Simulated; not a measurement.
# The cost of calculations on C2H8BSb

C2H8BSb (SMILES [BH2][Sb]([CH3])[CH3]) has 12 atoms, and is taken here as neutral and with spin multiplicity 1. A run at the CCSD(T)/def2-TZVPP level (255 basis functions) took 3.3 min, on 4 threads of an AMD EPYC 7R43 (Zen 3).

Neighbour distances: C–Sb 2.16 Å, B–Sb 2.19 Å, C–H 1.09 Å, B–H 1.20 Å. Single points, run with an electronic-structure code. Settings: core potential. Each run used 4 threads of an AMD EPYC 7R43 (Zen 3).

| Method | Basis | Energy (hartree) | Correlation energy (hartree) | HOMO–LUMO gap (eV) | Dipole (D) | Wall time | Notes |
| --- | --- | --- | --- | --- | --- | --- | --- |
| PBE-D4 | def2-TZVPP (255 functions) | −345.96591 | – | 2.48 | 1.17 | 2.6 s | also forces |
| r²SCAN-D4 | def2-TZVPP (255 functions) | −346.15370 | – | 2.94 | 1.12 | 4.4 s | also forces |
| PBE0-D4 | def2-TZVPP (255 functions) | −346.00218 | – | 4.27 | – | 3.0 s |  |
| ωB97M-V | def2-TZVPP (255 functions) | −346.01456 | – | 8.12 | 0.93 | 11 s | also forces |
| ωB97X-V | def2-TZVPP (255 functions) | −346.08241 | – | 8.43 | – | 7.0 s |  |
| B2PLYP | def2-TZVPP (255 functions) | −345.81130 | – | – | – | 6.0 s | 7 frozen orbitals |
| MP2 | def2-QZVPP (493 functions) | −345.43390 | −1.08818 | – | – | 23 s | 7 frozen orbitals |
| CCSD(T) | def2-TZVPP (255 functions) | −345.22488 | −0.88625 | – | – | 3.3 min | 7 frozen orbitals |

On like hardware and at like settings, r²SCAN-D4/def2-TZVPP took about 1.7 times as long as PBE-D4/def2-TZVPP, and ωB97M-V/def2-TZVPP about 4.1 times. No ratio to PBE-D4/def2-TZVPP is drawn for the other higher levels, since the runs differ in settings.

The CCSD(T)/def2-TZVPP run was launched with `dft run in.yaml --threads 4 --pin off --events-out ev --progress --plain --max-ram 10444MiB`.

Each time is the wall time of a single run on a shared host, where other jobs can slow it. The times of the program are those of a development build of December 2026. Unless noted, its times include a search for a lower state from other starts. The results hold for the settings shown, and need not be converged.
